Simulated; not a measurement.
# The cost of calculations on CH9BN2O

CH9BN2O has 14 atoms, and is taken here as neutral and with spin multiplicity 1. A geometry optimisation at the PBE0/def2-SVP level (115 basis functions) needed 47 s, on 4 threads of an Arm Neoverse V2. Every run below took under five minutes.

Neighbour distances at the start include: B–O 1.40 Å, B–N 1.41 Å, B–C 1.58 Å, O–H 0.96 Å. No bond of normal length joins CH6BNO and NH3, which come within 2.21 Å. Geometry optimisation, run with an electronic-structure code. Settings: def2-SVP (115 functions). PBE0 took 47 s on 4 threads of an Arm Neoverse V2. Result: energy −252.72672 hartree, dipole 1.44 D.

Neighbour distances at the start include: B–O 1.40 Å, B–N 1.42 Å, B–C 1.60 Å, O–H 0.97 Å. No bond of normal length joins CH6BNO and NH3, which come within 2.13 Å. Geometry optimisation, run with an electronic-structure code. Settings: 6-31G* (93 functions). revPBE-D4 took 76 s on 2 threads of an Intel Xeon Platinum 8488C (Sapphire Rapids). Result: energy −253.13702 hartree, dipole 3.16 D.

The PBE0/def2-SVP run was launched with `dft run input.yaml --threads 4 --pin off --max-ram 5120MiB --backend cpu --events-out ev --progress --plain --runs-dir out`.

Each time is the wall time of a single run on a host shared with other jobs, which makes it rough. The program was a development build of December 2026, and later builds may differ in speed. Unless noted, its times include a search for a lower state from other starts. The results hold for the settings shown, and need not be converged.
